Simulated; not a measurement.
The cost of calculations on AlSiNH3

AlSiNH3 (SMILES [NH]1[Al][SiH2]1) has 6 atoms, and is taken here as neutral and with spin multiplicity 2. A run at the CCSD(T)/def2-TZVPP level (157 basis functions) finished in 61 s, on 2 threads of an Intel Xeon Platinum 8259CL (Cascade Lake). Every run below took under five minutes.

Neighbour distances include: Al–Si 2.50 Å, Si–N 1.73 Å, Al–N 1.81 Å, Si–H 1.49 Å. Single points, run with an electronic-structure code. Settings: def2-TZVPP (157 functions); unrestricted. Each run used 2 threads of an Intel Xeon Platinum 8259CL (Cascade Lake).

Method     Energy (hartree)  Correlation energy (hartree)  Wall time  Notes
PBE-D4     −588.15020        –                             5.0 s
r²SCAN-D4  −588.41410        –                             8.0 s
B3LYP-D4   −588.54976        –                             5.5 s
PBE0-D4    −588.19990        –                             6.0 s
ωB97M-V    −588.43486        –                             17 s
CCSD(T)    −587.50158        −0.42724                      61 s       11 frozen orbitals

No ratio to PBE-D4 is drawn for the higher levels, because of different settings or searches for a lower state.

The CCSD(T) run was launched with:
    dft run in.yaml --threads 2 --pin off --events-out ev --progress --plain --max-ram 4352MiB

Each time is the wall time of a single run on a shared host, where other jobs can slow it. The times of the program are those of a development build of December 2026. Unless noted, its times include a search for a lower state from other starts. The results hold for the settings shown, and need not be converged.
